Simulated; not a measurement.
# Timings for Ag3Te4: PBE, RPA@PBE and more

Ag3Te4 has 7 atoms, and is taken here with a charge of +1 and with spin multiplicity 1. A run at the RPA@PBE/def2-TZVP level (320 basis functions) needed 51 s, on 4 threads of an Arm Neoverse V1, building on an earlier run. Every run below took under a minute.

Neighbour distances: Te–Te 2.78 to 2.87 Å, Ag–Te 2.67 to 3.46 Å, Ag–Ag 2.90 to 3.20 Å. Single points, computed with an electronic-structure code. Settings: def2-TZVP (320 functions); no search from other starts; core potential; started from an earlier run. Each run used 4 threads of an Arm Neoverse V1.

| Method | Energy (hartree) | Correlation energy (hartree) | HOMO–LUMO gap (eV) | Wall time | Notes |
| --- | --- | --- | --- | --- | --- |
| BLYP-D4 | −1512.84664 | – | 0.98 | 13 s |  |
| PBE-D4 | −1513.15497 | – | 1.05 | 12 s | also forces |
| r²SCAN-D4 | −1513.68189 | – | 1.29 | 21 s |  |
| HSE06-D4 | −1513.14504 | – | 1.78 | 24 s |  |
| PBE0-D4 | −1513.15308 | – | 2.50 | 25 s |  |
| MP2 | −1509.66190 | −3.29854 | – | 34 s | 16 frozen orbitals |
| RPA@PBE | −1510.39135 | −4.17803 | – | 51 s | 16 frozen orbitals |

No ratio to PBE-D4 is drawn for the higher levels, since the runs differ in settings.

The RPA@PBE run was launched with `dft run in.yaml --threads 4 --pin off --events-out ev --progress --plain --max-ram 4787MiB`.

Each time is the wall time of a single run on a host shared with other jobs, which makes it rough. The times of the program are those of a development build of December 2026. Results belong to these settings; their convergence is not shown here.
